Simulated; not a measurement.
# CH3AgSi: results and run times by method

CH3AgSi (SMILES C=[SiH][Ag]) has 6 atoms, and is taken here as neutral and with spin multiplicity 1. A run at the CCSD(T)/def2-TZVP level (126 basis functions) needed 21 s, on 2 threads of an Intel Xeon at 2.7 GHz. Every run below took under a minute.

Neighbour distances: Ag–Si 2.37 Å, Si–C 1.71 Å, Si–H 1.49 Å, C–H 1.08 Å. Single points, run with an electronic-structure code. Settings: core potential. Each one ran with 2 threads of an Intel Xeon at 2.7 GHz.
- PBE0 (def2-TZVPD, 147 functions; also forces): 3.3 s; energy −476.19476 hartree, HOMO–LUMO gap 3.73 eV, dipole 3.73 D
- CCSD(T) (def2-TZVP, 126 functions; 6 frozen orbitals): 21 s; energy −475.41765 hartree, correlation energy −0.78981 hartree

No cost ratio is given, since the runs differ in settings.

Another geometry was used too. Neighbour distances: Ag–Si 2.44 Å, Si–C 1.77 Å, Si–H 1.50 Å, C–H 1.08 Å. Single point, run with an electronic-structure code. Settings: def2-SVP (78 functions); no search from other starts; core potential. r²SCAN-D4 took 1.7 s on 2 threads of an Intel Xeon at 2.7 GHz. Result: energy −476.18647 hartree.

The CCSD(T)/def2-TZVP run was launched with `dft run input.yaml --threads 2 --pin off --max-ram 4350MiB --events-out events.jsonl --progress --plain --runs-dir runs`.

Times are wall-clock times, each measured once on a host shared with other jobs, which makes it rough. The program was a development build of December 2026, and later builds may differ in speed. Unless noted, its times include a search for a lower state from other starts. Results belong to these settings; their convergence is not shown here.
